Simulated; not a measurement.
# How long does CCSD(T) take for C2BN?

C2BN (SMILES B#CC#N) has 4 atoms, and is taken here as neutral and with spin multiplicity 3, which need not be its ground state. A run at the CCSD(T)/def2-TZVPP level (124 basis functions) needed 17 s, on 2 threads of an Arm Neoverse V1. Every run below took under a minute.

Neighbour distances: C–N 1.17 Å, C–C 1.34 Å, B–C 1.36 Å. Single points, computed with an electronic-structure code. Settings: unrestricted. Hardware for each run: 2 threads of an Arm Neoverse V1.

| Method | Basis | Energy (hartree) | Correlation energy (hartree) | Dipole (D) | Wall time | Notes |
| --- | --- | --- | --- | --- | --- | --- |
| PBE0 | def2-TZVPD (148 functions) | −155.45965 | – | 3.29 | 4.2 s | also forces |
| CCSD(T) | def2-TZVPP (124 functions) | −155.30628 | −0.55334 | – | 17 s | 4 frozen orbitals |

No cost ratio is given, since the runs differ in settings. ⟨S²⟩ of the unrestricted determinant reaches 2.18, against 2.00 for a pure spin state.

The CCSD(T)/def2-TZVPP run was launched with `dft run input.yaml --threads 2 --pin off --max-ram 4350MiB --events-out events.jsonl --progress --plain --runs-dir runs`.

Each time is the wall time of a single run on a shared host, where other jobs can slow it. The program was a development build of December 2026, and later builds may differ in speed. Unless noted, its times include a search for a lower state from other starts. The results hold for the settings shown, and need not be converged.
